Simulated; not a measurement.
# What HF and r²SCAN cost for C5H4Cl3F

C5H4Cl3F (SMILES CC#CC(F)C(Cl)(Cl)Cl) has 13 atoms, and is taken here as neutral and with spin multiplicity 1. A run at the r²SCAN-D4/def2-SVP level (158 basis functions) took 2.0 s, on 4 threads of an Arm Neoverse V2. Every run below took under ten seconds.

Neighbour distances: C–Cl 1.77 Å, C–F 1.38 Å, C–C 1.20 to 1.54 Å, C–H 1.09 to 1.10 Å. Single points, computed with an electronic-structure code. Each run used 4 threads of an Arm Neoverse V2.

| Method | Basis | Energy (hartree) | Wall time | Notes |
| --- | --- | --- | --- | --- |
| r²SCAN-D4 | def2-SVP (158 functions) | −1672.40342 | 2.0 s | no search from other starts |
| HF | STO-3G (61 functions) | −1651.02710 | 0.26 s |  |

No ratio is drawn from the two times, since the runs differ in settings.

The r²SCAN-D4/def2-SVP run was launched with `dft run input.yaml --threads 4 --pin off --max-ram 7830MiB --events-out events.jsonl --progress --plain --runs-dir runs`.

Each time is the wall time of a single run on a host shared with other jobs, which makes it rough. The times of the program are those of a development build of December 2026. Unless noted, its times include a search for a lower state from other starts. Results belong to these settings; their convergence is not shown here.
